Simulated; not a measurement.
# C4H8O2: results and run times by method

C4H8O2 (SMILES C=CC=O.CO) has 14 atoms, and is taken here as neutral and with spin multiplicity 1. A geometry optimisation at the B3LYP-D4/def2-TZVPP level (298 basis functions) took 3.5 min, on 4 threads of an Arm Neoverse N1. Every run below took under five minutes.

Neighbour distances at the start: C–O 1.23 to 1.41 Å, C–C 1.35 to 1.47 Å, O–H 0.99 Å, C–H 1.10 to 1.13 Å. No bond of normal length joins C3H4O and CH4O, which come within 1.87 Å. Geometry optimisations, computed with an electronic-structure code.

| Method | Basis | Energy (hartree) | Dipole (D) | Wall time | Hardware |
| --- | --- | --- | --- | --- | --- |
| PBE-D4 | def2-SVP (124 functions) | −307.04973 | 3.39 | 10 s | 4 threads, Arm Neoverse N1 |
| r²SCAN-D4 | def2-TZVPP (298 functions) | −307.59830 | 3.80 | 2.3 min | 4 threads, Arm Neoverse N1 |
| HF | 6-31G* (106 functions) | −305.80788 | 3.53 | 33 s | 4 threads, Arm Neoverse N1 |
| B3LYP-D4 | def2-TZVPP (298 functions) | −307.79674 | 3.33 | 3.5 min | 4 threads, Arm Neoverse N1 |
| PBE0-D4 | def2-TZVPP (298 functions) | −307.41941 | 3.36 | 2.2 min | 4 threads, Intel Xeon Platinum 8259CL (Cascade Lake) |

No ratio to PBE-D4/def2-SVP is drawn for r²SCAN-D4/def2-TZVPP, B3LYP-D4/def2-TZVPP or PBE0-D4/def2-TZVPP, since the runs differ in hardware or settings.

The B3LYP-D4/def2-TZVPP run was launched with `dft run input.yaml --threads 4 --pin off --max-ram 10240MiB --backend cpu --events-out ev --progress --plain --runs-dir out`.

Times are wall-clock times, each measured once on a shared host, where other jobs can slow it. The times of the program are those of a development build of December 2026. Unless noted, its times include a search for a lower state from other starts. The results hold for the settings shown, and need not be converged.
